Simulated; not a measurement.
Timings for GeHSCl: PBE, CCSD(T) and more

GeHSCl has 4 atoms, and is taken here with a charge of +1 and with spin multiplicity 2. A run at the CCSD(T)/def2-TZVPP level (146 basis functions) needed 49 s, on 4 threads of an Arm Neoverse V2. Every run below took under a minute.

Neighbour distances: Ge–Cl 2.20 Å, Ge–S 2.24 Å, S–H 1.34 Å. Single points, run with an electronic-structure code. Settings: unrestricted. Each one ran with 4 threads of an Arm Neoverse V2.

Method     Basis                       Energy (hartree)  Correlation energy (hartree)  Wall time  Notes
PBE-D4     def2-TZVPP (146 functions)  −2935.08338       –                             3.7 s
r²SCAN-D4  def2-TZVPP (146 functions)  −2935.67539       –                             6.5 s
B3LYP-D4   def2-TZVPP (146 functions)  −2935.82730       –                             5.5 s
PBE0-D4    def2-TZVPP (146 functions)  −2935.19174       –                             3.4 s
ωB97M-V    def2-TZVPP (146 functions)  −2935.57888       –                             19 s
B2PLYP     def2-TZVPP (146 functions)  −2935.11615       –                             7.0 s      19 frozen orbitals
MP2        def2-QZVPP (259 functions)  −2933.66937       −0.85627                      40 s       19 frozen orbitals
CCSD(T)    def2-TZVPP (146 functions)  −2933.37343       −0.62654                      49 s       19 frozen orbitals

No ratio to PBE-D4/def2-TZVPP is drawn for the higher levels, because of different settings or searches for a lower state.

The CCSD(T)/def2-TZVPP run was launched with:
    dft run in.yaml --threads 4 --pin off --events-out ev --progress --plain --max-ram 10444MiB

Each time is the wall time of a single run on a shared host, where other jobs can slow it. The program was a development build of December 2026, and later builds may differ in speed. Unless noted, its times include a search for a lower state from other starts. Results belong to these settings; their convergence is not shown here.
